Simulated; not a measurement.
# C2H3OZn at 2 levels of theory: results, times and hardware

C2H3OZn has 7 atoms, and is taken here as neutral and with spin multiplicity 2. A run at the r²SCAN-D4/def2-SVP level (88 basis functions) finished in 2.9 s, on 2 threads of an Arm Neoverse V2. Every run below took under ten seconds.

Neighbour distances include: Zn–O 2.23 Å, Zn–C 2.25 to 2.43 Å, C–O 1.24 Å, C–C 1.41 Å. Single points, run with an electronic-structure code. Settings: unrestricted. Each run used 2 threads of an Arm Neoverse V2.
- r²SCAN-D4 (def2-SVP, 88 functions; no search from other starts): 2.9 s; energy −1932.10858 hartree
- HF (STO-3G, 36 functions): 1.9 s; energy −1907.79379 hartree

No ratio is drawn from the two times, since the runs differ in settings. ⟨S²⟩ of the unrestricted determinant reaches 1.76, against 0.75 for a pure spin state.

The r²SCAN-D4/def2-SVP run was launched with `dft run input.yaml --threads 2 --pin off --max-ram 4350MiB --events-out events.jsonl --progress --plain --runs-dir runs`.

Times are wall-clock times, each measured once on a host shared with other jobs, which makes it rough. The times of the program are those of a development build of December 2026. Unless noted, its times include a search for a lower state from other starts. Results belong to these settings; their convergence is not shown here.
